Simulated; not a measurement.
# CH6NSn: results and run times by method

CH6NSn (SMILES [CH3][SnH][NH2]) has 9 atoms, and is taken here as neutral and with spin multiplicity 2. A run at the CCSD(T)/def2-TZVPP level (196 basis functions) finished in 3.3 min, on 4 threads of an Arm Neoverse V2. Every run below took under five minutes.

Neighbour distances include: Sn–N 2.04 Å, Sn–C 2.16 Å, Sn–H 1.74 Å, N–H 1.01 Å. Single points, computed with an electronic-structure code. Settings: unrestricted; core potential. Each run used 4 threads of an Arm Neoverse V2.

| Method | Basis | Energy (hartree) | Correlation energy (hartree) | Dipole (D) | Wall time | Notes |
| --- | --- | --- | --- | --- | --- | --- |
| LDA | def2-TZVPP (196 functions) | −309.58203 | – | – | 1.4 s |  |
| revPBE-D4 | def2-TZVPP (196 functions) | −310.81587 | – | – | 1.8 s |  |
| B97M-V | def2-TZVPP (196 functions) | −310.77147 | – | – | 7.0 s |  |
| r²SCAN-D4 | def2-TZVPP (196 functions) | −310.80643 | – | 1.08 | 4.2 s | also forces |
| HSE06-D4 | def2-TZVPP (196 functions) | −310.66596 | – | – | 2.7 s |  |
| PBE0-D4 | def2-TZVPP (196 functions) | −310.67354 | – | – | 2.5 s |  |
| r²SCAN0-D4 | def2-TZVPP (196 functions) | −310.76624 | – | – | 4.5 s |  |
| PBE-QIDH | def2-TZVPP (196 functions) | −310.45819 | – | – | 3.8 s | 6 frozen orbitals |
| MP2 | def2-QZVPP (376 functions) | −310.13722 | −0.95384 | – | 14 s | 6 frozen orbitals |
| RPA@PBE | def2-TZVPP (196 functions) | −310.25989 | −1.12939 | – | 4.7 s | 6 frozen orbitals |
| CCSD(T) | def2-TZVPP (196 functions) | −309.93997 | −0.76367 | – | 3.3 min | 6 frozen orbitals |

No ratio to LDA/def2-TZVPP is drawn for the higher levels, because of different settings or searches for a lower state.

The CCSD(T)/def2-TZVPP run was launched with `dft run in.yaml --threads 4 --pin off --events-out ev --progress --plain --max-ram 10444MiB`.

Each time is the wall time of a single run on a host shared with other jobs, which makes it rough. The program was a development build of December 2026, and later builds may differ in speed. Unless noted, its times include a search for a lower state from other starts. The results hold for the settings shown, and need not be converged.
